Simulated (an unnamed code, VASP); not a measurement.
# HfF2 at 2 levels of theory: results, times and hardware

The system is a crystal of composition HfF2. A relaxation of cell and atoms at the r²SCAN level (6 atoms, 10×10×8 k mesh) took 2.7 min in the unnamed code, on 1 thread of a virtual AMD Turin (Zen 5).

Starting cell: 6 atoms, space group I4/mmm, edges of 3.973, 3.973 and 4.687 Å, angles of 90°, 12.33 Å³ per atom. Relaxation of cell and atoms, run with the unnamed code. Settings: plane waves to 500 eV with PAW; a 10×10×8 k mesh; no spin polarisation. r²SCAN took 2.7 min on 1 thread of a virtual AMD Turin (Zen 5). Result: relaxed volume 12.35 Å³/atom, no gap.

Starting cell: 6 atoms, space group P4_2/nmc, edges of 3.926, 3.926 and 5.652 Å, angles of 90°, 14.52 Å³ per atom. Relaxation of cell and atoms, run with VASP 6.6.1. Settings: plane waves to 600 eV with PAW (F, Hf_pv); a 4×4×4 k mesh; no spin polarisation; PBE, with 1 MPI rank on an Intel Xeon. Result: relaxed volume 12.57 Å³/atom, no gap.

The r²SCAN run was launched with `dft run input.yaml --threads 1 --pin off --max-ram 2560MiB --backend cpu --events-out ev --progress --plain --runs-dir out`.

Times are wall-clock times, each measured once on a host shared with other jobs, which makes it rough. The unnamed code was a development build of December 2026, and later builds may differ in speed. The results hold for the settings shown, and need not be converged.
